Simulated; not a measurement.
# The cost of calculations on CH6BFGeSi

CH6BFGeSi (SMILES [F][GeH]1[CH2][B]1[SiH3]) has 11 atoms, and is taken here as neutral and with spin multiplicity 1. A run at the CCSD(T)/def2-TZVPP level (267 basis functions) finished in 5.4 min, on 4 threads of an Arm Neoverse V1. Every run below took under ten minutes.

Neighbour distances include: Ge–F 1.74 Å, Ge–C 2.36 Å, B–Ge 1.97 Å, B–Si 1.99 Å. Single points, computed with an electronic-structure code. Hardware for each run: 4 threads of an Arm Neoverse V1.

| Method | Basis | Energy (hartree) | Correlation energy (hartree) | HOMO–LUMO gap (eV) | Dipole (D) | Wall time | Notes |
| --- | --- | --- | --- | --- | --- | --- | --- |
| BLYP-D4 | def2-TZVPP (267 functions) | −2532.98540 | – | 3.62 | – | 2.7 s |  |
| revPBE-D4 | def2-TZVPP (267 functions) | −2532.71022 | – | 3.70 | – | 2.8 s |  |
| B97M-V | def2-TZVPP (267 functions) | −2532.47391 | – | 3.99 | – | 13 s |  |
| r²SCAN-D4 | def2-TZVPP (267 functions) | −2532.83919 | – | 4.01 | 2.13 | 6.5 s | also forces |
| BHLYP-D4 | def2-TZVPP (267 functions) | −2532.86688 | – | 7.06 | – | 4.5 s |  |
| HSE06-D4 | def2-TZVPP (267 functions) | −2532.38014 | – | 4.65 | – | 4.8 s |  |
| PBE0-D4 | def2-TZVPP (267 functions) | −2532.39509 | – | 5.41 | – | 4.4 s |  |
| PBE-QIDH | def2-TZVPP (267 functions) | −2531.94869 | – | – | – | 8.0 s | 17 frozen orbitals |
| MP2 | def2-QZVPP (510 functions) | −2531.09648 | −1.21498 | – | – | 36 s | 17 frozen orbitals |
| RPA@PBE | def2-TZVPP (267 functions) | −2531.22686 | −1.48493 | – | – | 7.5 s | 17 frozen orbitals |
| CCSD(T) | def2-TZVPP (267 functions) | −2530.80052 | −0.97754 | – | – | 5.4 min | 17 frozen orbitals |

With matching settings and hardware, PBE-QIDH/def2-TZVPP took about 3.0 times as long as BLYP-D4/def2-TZVPP, RPA@PBE/def2-TZVPP about 2.8 times and CCSD(T)/def2-TZVPP about 120 times. No ratio to BLYP-D4/def2-TZVPP is drawn for r²SCAN-D4/def2-TZVPP or MP2/def2-QZVPP, since the runs differ in settings.

The CCSD(T)/def2-TZVPP run was launched with `dft run in.yaml --threads 4 --pin off --events-out ev --progress --plain --max-ram 10444MiB`.

Each time is the wall time of a single run on a shared host, where other jobs can slow it. The program was a development build of December 2026, and later builds may differ in speed. Unless noted, its times include a search for a lower state from other starts. Results belong to these settings; their convergence is not shown here.
